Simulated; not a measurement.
# Mo2O5: results and run times by method

Mo2O5 has 7 atoms, and is taken here with a charge of −1 and with spin multiplicity 4, which need not be its ground state. A run at the MP2/def2-TZVPD level (280 basis functions) took 11 s, on 4 threads of an Intel Xeon 6975P-C (Granite Rapids), building on an earlier run. Every run below took under a minute.

Neighbour distances: Mo–Mo 3.09 Å, Mo–O 1.73 to 1.93 Å. Single points, run with an electronic-structure code. Settings: def2-TZVPD (280 functions); unrestricted; no search from other starts; core potential; started from an earlier run. Each one ran with 4 threads of an Intel Xeon 6975P-C (Granite Rapids).
- LDA: 2.1 s; energy −510.19012 hartree
- PBE-D4: 3.6 s; energy −512.75907 hartree
- r²SCAN-D4: 7.0 s; energy −512.94904 hartree
- B3LYP-D4: 8.0 s; energy −513.07328 hartree
- PBE0-D4: 7.5 s; energy −512.58855 hartree
- MP2 (5 frozen orbitals): 11 s; energy −511.86283 hartree, correlation energy −2.15906 hartree

No ratio to PBE-D4 is drawn for the higher levels, because of a start from an earlier run. ⟨S²⟩ of the unrestricted determinant reaches 4.28, against 3.75 for a pure spin state.

The MP2 run was launched with `dft run in.yaml --threads 4 --pin off --events-out ev --progress --plain --max-ram 4787MiB`.

Times are wall-clock times, each measured once on a host shared with other jobs, which makes it rough. The program was a development build of December 2026, and later builds may differ in speed. Results belong to these settings; their convergence is not shown here.
